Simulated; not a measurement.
# How long does r²SCAN take for NbH?

The system is a crystal of composition NbH. A relaxation of cell and atoms at the r²SCAN level (4 atoms, 14×14×8 k mesh) needed 89 s, on 1 thread of an Arm Neoverse V1. Every run below took under five minutes.

Starting cell: 4 atoms, space group P4_2/mmc, edges of 2.887, 2.887 and 5.121 Å, angles of 90°, 10.67 Å³ per atom. Relaxation of cell and atoms, run with an electronic-structure code. Settings: plane waves to 500 eV with PAW; a 14×14×8 k mesh; no spin polarisation. r²SCAN took 89 s on 1 thread of an Arm Neoverse V1. Result: relaxed volume 10.68 Å³/atom, no gap.

Starting cell: 4 atoms, space group P4_2/mmc, edges of 3.080, 3.080 and 4.818 Å, angles of 90°, 11.43 Å³ per atom. Relaxation of cell and atoms, run with an electronic-structure code. Settings: plane waves to 420 eV with PAW; a 6×6×4 k mesh; no spin polarisation. PBEsol took 9.3 s on 1 thread of an Arm Neoverse V2. Result: relaxed volume 10.46 Å³/atom, no gap.

The r²SCAN run was launched with `dft run input.yaml --threads 1 --pin off --max-ram 2560MiB --backend cpu --events-out ev --progress --plain --runs-dir out`.

Times are wall-clock times, each measured once on a shared host, where other jobs can slow it. The times of the program are those of a development build of December 2026. Results belong to these settings; their convergence is not shown here.
